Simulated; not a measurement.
# C3HAlNa at 2 levels of theory: results, times and hardware

C3HAlNa has 6 atoms, and is taken here as neutral and with spin multiplicity 2. A run at the r²SCAN-D4/def2-SVP level (80 basis functions) finished in 3.6 s, on 1 thread of an Intel Xeon 6975P-C (Granite Rapids). Every run below took under ten seconds.

Neighbour distances include: Na–Al 2.92 Å, Al–C 1.93 Å, Na–C 2.23 to 2.94 Å, C–C 1.26 to 1.34 Å. Single points, computed with an electronic-structure code. Settings: unrestricted. Each one ran with 1 thread of an Intel Xeon 6975P-C (Granite Rapids).

| Method | Basis | Energy (hartree) | Wall time | Notes |
| --- | --- | --- | --- | --- |
| r²SCAN-D4 | def2-SVP (80 functions) | −519.07945 | 3.6 s | no search from other starts |
| HF | STO-3G (34 functions) | −511.38712 | 0.59 s |  |

No cost ratio is given, since the runs differ in settings. ⟨S²⟩ of the unrestricted determinant reaches 1.92, against 0.75 for a pure spin state.

The r²SCAN-D4/def2-SVP run was launched with `dft run input.yaml --threads 1 --pin off --max-ram 2610MiB --events-out events.jsonl --progress --plain --runs-dir runs`.

Times are wall-clock times, each measured once on a shared host, where other jobs can slow it. The program was a development build of December 2026, and later builds may differ in speed. Unless noted, its times include a search for a lower state from other starts. Results belong to these settings; their convergence is not shown here.
